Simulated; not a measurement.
# The cost of calculations on C5H5BF3N

C5H5BF3N (SMILES NB1C=CC=C1C(F)(F)F) has 15 atoms, and is taken here as neutral and with spin multiplicity 1. A run at the CCSD(T)/def2-SVP level (165 basis functions) finished in 7.5 min, on 2 threads of an AMD EPYC (Zen 3). Every run below took under ten minutes.

Neighbour distances include: C–F 1.34 to 1.36 Å, C–C 1.35 to 1.49 Å, B–N 1.39 Å, B–C 1.59 Å. Single points, computed with an electronic-structure code. Hardware for each run: 2 threads of an AMD EPYC (Zen 3).
- MP2 (def2-TZVPP, 380 functions; 10 frozen orbitals): 99 s; energy −571.78855 hartree, correlation energy −1.82015 hartree
- CCSD(T) (def2-SVP, 165 functions; 10 frozen orbitals): 7.5 min; energy −570.82913 hartree, correlation energy −1.53476 hartree

No ratio is drawn from the two times, since the runs differ in settings.

Another geometry was used too. Neighbour distances include: C–F 1.34 to 1.36 Å, C–C 1.34 to 1.48 Å, B–N 1.37 Å, B–C 1.58 to 1.59 Å. Single point, run with an electronic-structure code. Settings: def2-SVP (165 functions); no search from other starts. r²SCAN-D4 took 10 s on 2 threads of an AMD EPYC (Zen 3). Result: energy −571.98933 hartree, HOMO–LUMO gap 2.77 eV.

The CCSD(T)/def2-SVP run was launched with `dft run input.yaml --threads 2 --pin off --max-ram 5220MiB --events-out events.jsonl --progress --plain --runs-dir runs`.

Times are wall-clock times, each measured once on a shared host, where other jobs can slow it. The program was a development build of December 2026, and later builds may differ in speed. Unless noted, its times include a search for a lower state from other starts. The results hold for the settings shown, and need not be converged.
